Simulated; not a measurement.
# C2Cl2F4: results and run times by method

C2Cl2F4 (SMILES FC(F)(Cl)C(F)(F)Cl) has 8 atoms, and is taken here as neutral and with spin multiplicity 3, which need not be its ground state. A run at the B3LYP/6-31G* level (128 basis functions) needed 2.4 min, on 1 thread of an Arm Neoverse V2.

Neighbour distances: C–Cl 1.76 Å, C–F 1.33 Å, C–C 1.55 Å. Single points, computed with an electronic-structure code. Settings: unrestricted. Each run used 1 thread of an Arm Neoverse V2.
- HF (3-21G, 80 functions): 30 s; energy −1385.20291 hartree
- B3LYP (6-31G*, 128 functions): 2.4 min; energy −1395.68527 hartree

No ratio is drawn from the two times, since the runs differ in settings.

The B3LYP/6-31G* run was launched with `dft run molecule.yaml --threads 1 --pin off --max-ram 3480MiB --events-out events.jsonl --progress --plain --runs-dir runs`.

Each time is the wall time of a single run on a host shared with other jobs, which makes it rough. The program was a development build of December 2026, and later builds may differ in speed. Unless noted, its times include a search for a lower state from other starts. Results belong to these settings; their convergence is not shown here.
